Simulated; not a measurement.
# Timings for LaTiNbO6: PBE and r²SCAN

The system is a crystal of composition LaTiNbO6. A run at the r²SCAN level (18 atoms, 4×4×5 k mesh) finished in 2.9 min, on 1 thread of an Arm Neoverse V2. Every run below took under five minutes.

Cell: 18 atoms, space group C2, edges of 7.198, 7.198 and 5.322 Å, angles of 109.5°, 109.5° and 76.9°, 13.50 Å³ per atom. Single points with forces, stress, populations and field gradients, computed with an electronic-structure code. Settings: a 4×4×5 k mesh; no spin polarisation. Each run used 1 thread of an Arm Neoverse V2.

| Method | Basis | Gap (eV) | Pressure (GPa) | Largest force (eV/Å) | Wall time |
| --- | --- | --- | --- | --- | --- |
| PBE | PAW, 420 eV | 3.23 | −2.9 | 0.571 | 83 s |
| r²SCAN | PAW, 500 eV | 3.62 | −6.3 | 0.835 | 2.9 min |

No cost ratio is given, since the runs differ in settings. The forces show that the atoms are well away from equilibrium.

The r²SCAN run was launched with `dft run input.yaml --threads 1 --pin off --max-ram 2560MiB --backend cpu --events-out ev --progress --plain --runs-dir out`.

Each time is the wall time of a single run on a host shared with other jobs, which makes it rough. The program was a development build of December 2026, and later builds may differ in speed. Gaps are read on the k mesh, which can miss the band edges. Results belong to these settings; their convergence is not shown here.
